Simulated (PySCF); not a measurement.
# C7H13O2: results and run times by method

C7H13O2 (SMILES CC1CCCC([O-])(O)C1) has 22 atoms, and is taken here with a charge of −1 and with spin multiplicity 1. A run at the CAM-B3LYP-D3(BJ)/ma-def2-SVP level (227 basis functions) finished in 26 s in PySCF, on 1 thread of an Intel Xeon Platinum 8488C (Sapphire Rapids).

Neighbour distances: C–O 1.31 to 1.48 Å, C–C 1.52 to 1.56 Å, O–H 0.97 Å, C–H 1.10 to 1.11 Å. Single points, run with PySCF 2.14.0 (with in-house routines). Settings: density fitting. Each one ran with 1 thread of an Intel Xeon Platinum 8488C (Sapphire Rapids).
- BLYP-D3(BJ) (6-31G*, 152 functions): 25 s; energy −424.85069 hartree, HOMO–LUMO gap 3.49 eV
- r²SCAN-D3(BJ) (ma-def2-SVP, 227 functions): 62 s; energy −424.52408 hartree, HOMO–LUMO gap 2.77 eV
- CAM-B3LYP-D3(BJ) (ma-def2-SVP, 227 functions): 26 s; energy −424.57022 hartree, HOMO–LUMO gap 5.58 eV
- ωB97X-D3(BJ) (ma-def2-SVP, 227 functions): 25 s; energy −424.95722 hartree, HOMO–LUMO gap 7.29 eV

No ratio to BLYP-D3(BJ)/6-31G* is drawn for r²SCAN-D3(BJ)/ma-def2-SVP, CAM-B3LYP-D3(BJ)/ma-def2-SVP or ωB97X-D3(BJ)/ma-def2-SVP, since the runs differ in settings. The highest filled level lies above zero in at least one run, where the extra charge is then held only by the finite basis.

Times are wall-clock times, each measured once on a host shared with other jobs, which makes it rough. Results belong to these settings; their convergence is not shown here.
